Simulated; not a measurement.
# The cost of calculations on Be2Yb2SiS2

The system is a crystal of composition Be2Yb2SiS2. A run at the r²SCAN level (7 atoms, 12×12×4 k mesh) finished in 51 s, on 1 thread of an Intel Xeon Platinum 8488C (Sapphire Rapids). Every run below took under a minute.

Cell: 7 atoms, space group P-3m1, edges of 4.365, 4.365 and 8.044 Å, angles of 90°, 90° and 120°, 18.96 Å³ per atom. Single points with forces and stress, computed with an electronic-structure code. Settings: no spin polarisation. Each run used 1 thread of an Intel Xeon Platinum 8488C (Sapphire Rapids).
- PBE (plane waves to 420 eV with PAW; 6×6×4 mesh): 8.0 s; no gap, pressure 0.1 GPa, largest force 0.023 eV/Å
- r²SCAN (plane waves to 500 eV with PAW; 12×12×4 mesh): 51 s; no gap, pressure −0.7 GPa, largest force 0.099 eV/Å

No cost ratio is given, since the runs differ in settings.

The r²SCAN run was launched with `dft run input.yaml --threads 1 --pin off --max-ram 2560MiB --backend cpu --events-out ev --progress --plain --runs-dir out`.

Times are wall-clock times, each measured once on a shared host, where other jobs can slow it. The program was a development build of December 2026, and later builds may differ in speed. Results belong to these settings; their convergence is not shown here.
